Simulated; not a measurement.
# How long does CCSD(T) take for AlBH3F?

AlBH3F has 6 atoms, and is taken here as neutral and with spin multiplicity 1. A run at the CCSD(T)/def2-TZVPP level (146 basis functions) took 7.0 s, on 2 threads of an Intel Xeon Platinum 8488C (Sapphire Rapids).

Neighbour distances: Al–F 1.66 Å, Al–B 2.12 Å, Al–H 1.59 Å, B–H 1.20 Å. Single points, run with an electronic-structure code. Settings: def2-TZVPP (146 functions). Each run used 2 threads of an Intel Xeon Platinum 8488C (Sapphire Rapids).
- PBE-D4: 0.80 s; energy −368.71828 hartree
- r²SCAN-D4: 1.3 s; energy −368.91199 hartree
- B3LYP-D4: 1.0 s; energy −369.04231 hartree
- PBE0-D4: 0.95 s; energy −368.75161 hartree, HOMO–LUMO gap 5.13 eV
- ωB97M-V: 2.8 s; energy −368.94022 hartree
- CCSD(T) (7 frozen orbitals): 7.0 s; energy −368.34641 hartree, correlation energy −0.46770 hartree

On like hardware and at like settings, ωB97M-V took about 2.1 times as long as r²SCAN-D4, and CCSD(T) about 5.4 times. No ratio to r²SCAN-D4 is drawn for PBE0-D4, because of a very short run.

The CCSD(T) run was launched with `dft run in.yaml --threads 2 --pin off --events-out ev --progress --plain --max-ram 4352MiB`.

Times are wall-clock times, each measured once on a host shared with other jobs, which makes it rough. The times of the program are those of a development build of December 2026. Unless noted, its times include a search for a lower state from other starts. The results hold for the settings shown, and need not be converged.
